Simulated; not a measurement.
# CH2GaInO at 2 levels of theory: results, times and hardware

CH2GaInO has 6 atoms, and is taken here as neutral and with spin multiplicity 1. A run at the r²SCAN-D4/def2-SVP level (96 basis functions) took 6.9 s, on 1 thread of an AMD EPYC (Zen 3). Every run below took under a minute.

Neighbour distances include: In–O 2.12 Å, Ga–O 1.99 Å, Ga–C 2.13 Å, C–O 1.52 Å. Single points, run with an electronic-structure code. Hardware for each run: 1 thread of an AMD EPYC (Zen 3).
- r²SCAN-D4 (def2-SVP, 96 functions; no search from other starts; core potential): 6.9 s; energy −2229.18733 hartree, HOMO–LUMO gap 2.16 eV
- HF (STO-3G, 57 functions): 11 s; energy −7696.09815 hartree

No ratio is drawn from the two times, since the runs differ in settings.

The r²SCAN-D4/def2-SVP run was launched with `dft run input.yaml --threads 1 --pin off --max-ram 2610MiB --events-out events.jsonl --progress --plain --runs-dir runs`.

Times are wall-clock times, each measured once on a shared host, where other jobs can slow it. The times of the program are those of a development build of December 2026. Unless noted, its times include a search for a lower state from other starts. Results belong to these settings; their convergence is not shown here.
